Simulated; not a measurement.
# How long does r²SCAN take for GaAlBCl?

GaAlBCl (SMILES [Cl][Al][B+][Ga]) has 4 atoms, and is taken here with a charge of +1 and with spin multiplicity 2. A run at the r²SCAN-D4/def2-SVP level (82 basis functions) needed 2.8 s, on 1 thread of an Intel Xeon 6975P-C (Granite Rapids).

Neighbour distances: Ga–B 2.13 Å, Al–Cl 2.00 Å, Al–B 1.99 Å. Single points, run with an electronic-structure code. Settings: unrestricted. Each one ran with 1 thread of an Intel Xeon 6975P-C (Granite Rapids).

| Method | Basis | Energy (hartree) | Wall time | Notes |
| --- | --- | --- | --- | --- |
| r²SCAN-D4 | def2-SVP (82 functions) | −2651.44479 | 2.8 s | no search from other starts |
| HF | STO-3G (41 functions) | −2618.76375 | 7.8 s |  |

No cost ratio is given, since the runs differ in settings. ⟨S²⟩ of the unrestricted determinant reaches 2.00, against 0.75 for a pure spin state.

The r²SCAN-D4/def2-SVP run was launched with `dft run input.yaml --threads 1 --pin off --max-ram 2610MiB --events-out events.jsonl --progress --plain --runs-dir runs`.

Each time is the wall time of a single run on a host shared with other jobs, which makes it rough. The program was a development build of December 2026, and later builds may differ in speed. Unless noted, its times include a search for a lower state from other starts. Results belong to these settings; their convergence is not shown here.
